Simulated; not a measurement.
What LDA and CCSD(T) cost for BSiPNH7

BSiPNH7 (SMILES NPB[SiH3]) has 11 atoms, and is taken here as neutral and with spin multiplicity 1. A run at the CCSD(T)/def2-TZVPP level (244 basis functions) finished in 9.9 min, on 2 threads of an Arm Neoverse V1.

Neighbour distances include: P–N 1.68 Å, B–P 1.80 Å, B–Si 2.00 Å, P–H 1.41 Å. Single points, run with an electronic-structure code. Hardware for each run: 2 threads of an Arm Neoverse V1.

Method     Basis                       Energy (hartree)  Correlation energy (hartree)  HOMO–LUMO gap (eV)  Dipole (D)  Wall time  Notes
LDA        def2-TZVPP (244 functions)  −711.48011        –                             3.29                –           1.9 s
revPBE-D4  def2-TZVPP (244 functions)  −714.56138        –                             3.36                –           3.2 s
B97M-V     def2-TZVPP (244 functions)  −714.52897        –                             3.72                –           16 s
r²SCAN-D4  def2-TZVPP (244 functions)  −714.58468        –                             3.70                3.19        7.0 s      also forces
BHLYP-D4   def2-TZVPP (244 functions)  −714.64656        –                             6.99                –           4.7 s
HSE06-D4   def2-TZVPP (244 functions)  −714.31833        –                             4.40                –           4.7 s
PBE0-D4    def2-TZVPP (244 functions)  −714.33769        –                             5.17                –           4.6 s
PBE-QIDH   def2-TZVPP (244 functions)  −714.14492        –                             –                   –           9.0 s      12 frozen orbitals
MP2        def2-QZVPP (464 functions)  −713.57788        −0.64571                      –                   –           35 s       12 frozen orbitals
RPA@PBE    def2-TZVPP (244 functions)  −713.93931        −1.08560                      –                   –           7.5 s      12 frozen orbitals
CCSD(T)    def2-TZVPP (244 functions)  −713.59716        −0.68801                      –                   –           9.9 min    12 frozen orbitals

At the same numerical settings on the same kind of machine, PBE-QIDH/def2-TZVPP took about 4.7 times as long as LDA/def2-TZVPP, RPA@PBE/def2-TZVPP about 4.0 times and CCSD(T)/def2-TZVPP about 310 times. No ratio to LDA/def2-TZVPP is drawn for r²SCAN-D4/def2-TZVPP or MP2/def2-QZVPP, since the runs differ in settings.

The CCSD(T)/def2-TZVPP run was launched with:
    dft run in.yaml --threads 2 --pin off --events-out ev --progress --plain --max-ram 4352MiB

Times are wall-clock times, each measured once on a host shared with other jobs, which makes it rough. The program was a development build of December 2026, and later builds may differ in speed. Unless noted, its times include a search for a lower state from other starts. Results belong to these settings; their convergence is not shown here.
